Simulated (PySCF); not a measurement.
# Timings for C3H5BrOS: CAM-B3LYP and PBE0

C3H5BrOS (SMILES C=C(Br)S(C)=O) has 11 atoms, and is taken here as neutral and with spin multiplicity 1. An NMR calculation at the PBE0/pcSseg-1 level (158 basis functions) finished in 57 s in PySCF, on 1 thread of an Intel Xeon Platinum 8259CL (Cascade Lake). Every run below took under five minutes.

Neighbour distances include: C–Br 1.84 Å, S–O 1.48 Å, C–S 1.88 to 1.93 Å, C–C 1.28 Å. TDDFT calculation with polarisability and fields on a grid, computed with PySCF 2.14.0 (with in-house routines). Settings: def2-SVPD (191 functions); density fitting. CAM-B3LYP (5 singlets and 2 triplets) took 62 s on 1 thread of an Intel Xeon Platinum 8259CL (Cascade Lake). Result: lowest singlet excitation 5.59 eV, HOMO–LUMO gap 8.93 eV.

The geometry is the same as above. NMR calculation with field gradients and fields on a grid, run with PySCF 2.14.0 (with in-house routines). Settings: pcSseg-1 (158 functions); density fitting. PBE0 took 57 s on 1 thread of an Intel Xeon Platinum 8259CL (Cascade Lake). Result: mean C shielding 74.2 ppm, mean H shielding 26.75 ppm, HOMO–LUMO gap 6.57 eV.

Each time is the wall time of a single run on a host shared with other jobs, which makes it rough. Results belong to these settings; their convergence is not shown here.
